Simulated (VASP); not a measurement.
How long does r²SCAN take for BaTiH3?

The system is a crystal of composition BaTiH3. A relaxation of cell and atoms at the r²SCAN level (5 atoms, 8×8×8 k mesh) finished in 3.1 min in VASP, with 1 MPI rank on an Intel Xeon 6975P-C (Granite Rapids). Every run below took under five minutes.

Starting cell: 5 atoms, space group Pm-3m, edges of 3.516 Å, angles of 90°, 8.69 Å³ per atom. Relaxations of cell and atoms, run with VASP 6.6.1. Settings: plane waves to 600 eV with PAW (Ba_sv, H, Ti_sv); an 8×8×8 k mesh; no spin polarisation.

Method  Relaxed volume (Å³/atom)  Gap (eV)  Wall time  Hardware
PBE     13.64                     none      82 s       1 MPI rank, Intel Xeon Platinum 8259CL (Cascade Lake)
PBEsol  12.98                     none      66 s       1 MPI rank, Intel Xeon Platinum 8488C (Sapphire Rapids)
r²SCAN  13.61                     none      3.1 min    1 MPI rank, Intel Xeon 6975P-C (Granite Rapids)

No ratio to PBE is drawn for r²SCAN, since the runs differ in hardware. The cell relaxes to 13.61 Å³ per atom with r²SCAN, against 12.98 with PBEsol.

The r²SCAN run was launched with:
    mpirun -np 1 vasp_std > vasp.out

Each time is the wall time of a single run on a host shared with other jobs, which makes it rough. Results belong to these settings; their convergence is not shown here.
